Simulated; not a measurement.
# How long does CCSD(T) take for GeH3S3?

GeH3S3 (SMILES [SH][Ge]([SH])[SH]) has 7 atoms, and is taken here as neutral and with spin multiplicity 2. A run at the CCSD(T)/def2-TZVPP level (216 basis functions) took 7.0 s, on one NVIDIA H100 GPU and 2 threads of an AMD EPYC 7R13 (Zen 3).

Neighbour distances: Ge–S 2.23 to 2.25 Å, S–H 1.34 Å. Single points, run with an electronic-structure code. Settings: unrestricted.

| Method | Basis | Energy (hartree) | Correlation energy (hartree) | Dipole (D) | Wall time | Hardware | Notes |
| --- | --- | --- | --- | --- | --- | --- | --- |
| PBE-D4 | def2-TZVPP (216 functions) | −3272.66656 | – | 1.74 | 6.0 s | 2 threads, AMD EPYC 7R13 (Zen 3) | also forces |
| r²SCAN-D4 | def2-TZVPP (216 functions) | −3273.39778 | – | 1.87 | 12 s | 2 threads, AMD EPYC 7R13 (Zen 3) | also forces |
| B3LYP-D4 | def2-TZVPP (216 functions) | −3273.59486 | – | 1.85 | 12 s | 2 threads, AMD EPYC 7R13 (Zen 3) | also forces |
| PBE0-D4 | def2-TZVPP (216 functions) | −3272.81294 | – | – | 10 s | 2 threads, AMD EPYC 7R13 (Zen 3) |  |
| ωB97M-V | def2-TZVPP (216 functions) | −3273.29522 | – | 1.93 | 27 s | 2 threads, AMD EPYC 7R13 (Zen 3) | also forces |
| B2PLYP | def2-TZVPP (216 functions) | −3272.72944 | – | – | 12 s | 2 threads, AMD EPYC 7R13 (Zen 3) | 24 frozen orbitals |
| MP2 | def2-QZVPP (389 functions) | −3270.95708 | −1.07240 | – | 4.9 s | 1 × NVIDIA H100 + 2 threads, AMD EPYC 7R13 (Zen 3) | 24 frozen orbitals |
| CCSD(T) | def2-TZVPP (216 functions) | −3270.66025 | −0.85098 | – | 7.0 s | 1 × NVIDIA H100 + 2 threads, AMD EPYC 7R13 (Zen 3) | 24 frozen orbitals |

No ratio to PBE-D4/def2-TZVPP is drawn for the higher levels, because of different hardware or settings or searches for a lower state.

Neighbour distances at the start: Ge–S 2.30 to 2.32 Å, S–H 1.33 Å. Geometry optimisation, run with an electronic-structure code. Settings: def2-TZVP (177 functions); unrestricted. PBE0-D4 took 38 s on one NVIDIA H100 GPU and 2 threads of an AMD EPYC 7R13 (Zen 3). Result: energy −3272.81093 hartree, dipole 1.96 D.

The CCSD(T)/def2-TZVPP run was launched with `dft run in.yaml --threads 2 --pin off --events-out ev --progress --plain --max-ram 32768MiB --backend cuda --devices 0, --max-vram 18GiB`.

Times are wall-clock times, each measured once on a host shared with other jobs, which makes it rough. Other jobs may have used the GPU too. The program was a development build of December 2026, and later builds may differ in speed. Unless noted, its times include a search for a lower state from other starts. The results hold for the settings shown, and need not be converged.
